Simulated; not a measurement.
# How long does HSE06 take for KP?

The system is a crystal of composition KP. A run at the HSE06 level (16 atoms, 4×2×2 k mesh) needed 57 s, on one NVIDIA H100 GPU and 2 threads of an AMD EPYC 7R13 (Zen 3).

Cell: 16 atoms, space group P2_12_12_1, edges of 6.031, 6.533 and 11.337 Å, angles of 90°, 27.92 Å³ per atom. Single points with forces, stress and bands on a path, run with an electronic-structure code. Settings: no spin polarisation. Each run used one NVIDIA H100 GPU and 2 threads of an AMD EPYC 7R13 (Zen 3).
- PBE (plane waves to 420 eV with PAW; 4×4×2 mesh; also fields on a grid): 7.7 s; gap 1.09 eV, pressure 0.8 GPa, largest force 0.116 eV/Å
- r²SCAN (plane waves to 500 eV with PAW; 4×4×2 mesh; also fields on a grid): 7.5 s; gap 1.36 eV, pressure 0.0 GPa, largest force 0.003 eV/Å
- HSE06 (plane waves to 420 eV with PAW; 4×2×2 mesh): 57 s; gap 1.77 eV, pressure 0.0 GPa, largest force 0.107 eV/Å
- PBE0 (plane waves to 420 eV with PAW; 4×2×2 mesh; also fields on a grid): 87 s; gap 2.45 eV, pressure −0.1 GPa, largest force 0.119 eV/Å

No ratio to PBE is drawn for r²SCAN, HSE06 or PBE0, since the runs differ in settings.

Starting cell: 16 atoms, space group P2_12_12_1, edges of 6.016, 6.500 and 11.288 Å, angles of 90°, 27.59 Å³ per atom. Relaxation of cell and atoms, run with an electronic-structure code. Settings: plane waves to 500 eV with PAW (an earlier set); a 4×4×4 k mesh; no spin polarisation. r²SCAN took 2.2 min on 6 threads of an Intel Xeon Platinum 8259CL (Cascade Lake). Result: relaxed volume 27.92 Å³/atom, gap 1.35 eV.

The r²SCAN (relaxation) run was launched with `dft run input.yaml --threads 6 --pin off --max-ram 14336MiB --backend cpu --events-out ev --progress --plain --runs-dir out`.

Times are wall-clock times, each measured once on a host shared with other jobs, which makes it rough. Other jobs may have used the GPU too. The times of the program are those of a development build of December 2026. Gaps are read on the k mesh, which can miss the band edges. The results hold for the settings shown, and need not be converged.
